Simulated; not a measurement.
# What PBE and HSE06 cost for W17AlS35

The system is a supercell of composition W17AlS35 with a charge of −1 per cell. A run at the HSE06 level (53 atoms, 1×1×1 shifted k mesh) finished in 15 s, on one NVIDIA H100 GPU and 2 threads of an AMD EPYC 7R13 (Zen 3), building on an earlier run. Every run below took under a minute.

Cell: 53 atoms, edges of 9.381, 9.381 and 12.165 Å, angles of 90°, 90° and 120°, 17.49 Å³ per atom. Single points with forces, computed with an electronic-structure code. Settings: a 1×1×1 shifted k mesh; no spin polarisation. Each one ran with one NVIDIA H100 GPU and 2 threads of an AMD EPYC 7R13 (Zen 3).

| Method | Basis | Gap (eV) | Largest force (eV/Å) | Wall time | Notes |
| --- | --- | --- | --- | --- | --- |
| PBE | PAW (an earlier set), 550 eV | 0.57 | 0.014 | 21 s |  |
| r²SCAN | PAW (an earlier set), 500 eV | 0.67 | 0.321 | 6.3 s |  |
| HSE06 | PAW (an earlier set), 420 eV | – | 0.551 | 15 s | started from an earlier run; also populations and analysis of states |

No ratio to PBE is drawn for r²SCAN or HSE06, since the runs differ in settings. At one k point in this cell, the results of HSE06 may be off.

Times are wall-clock times, each measured once on a host shared with other jobs, which makes it rough. Other jobs may have used the GPU too. The times of the program are those of a development build of December 2026. Gaps lie between the cell's highest filled and lowest empty level on the k mesh. The 1×1×1 mesh is coarse, and a denser one would cost more. Results belong to these settings; their convergence is not shown here.
